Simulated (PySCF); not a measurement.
# C3F4N2O: results and run times by method

C3F4N2O (SMILES Fc1nc(C(F)(F)F)no1) has 10 atoms, and is taken here as neutral and with spin multiplicity 1. An NMR calculation at the PBE0/pcSseg-1 level (170 basis functions) finished in 18 s in PySCF, on 1 thread of an Arm Neoverse V2. Every run below took under a minute.

Neighbour distances include: C–F 1.29 to 1.34 Å, N–O 1.35 Å, C–O 1.33 Å, C–N 1.29 to 1.36 Å. NMR calculations with field gradients, run with PySCF 2.14.0 (with in-house routines). Settings: density fitting. Each one ran with 1 thread of an Arm Neoverse V2.

| Method | Basis | Mean C shielding (ppm) | HOMO–LUMO gap (eV) | Wall time | Notes |
| --- | --- | --- | --- | --- | --- |
| CAM-B3LYP | def2-SVPD (215 functions) | 41.4 | 10.33 | 34 s |  |
| PBE0 | pcSseg-1 (170 functions) | 27.5 | 7.82 | 18 s |  |
| ωB97X | pcSseg-1 (170 functions) | 28.7 | 12.48 | 27 s | continuum solvent, methanol |

No ratio to CAM-B3LYP/def2-SVPD is drawn for PBE0/pcSseg-1 or ωB97X/pcSseg-1, since the runs differ in settings.

Times are wall-clock times, each measured once on a shared host, where other jobs can slow it. The results hold for the settings shown, and need not be converged.
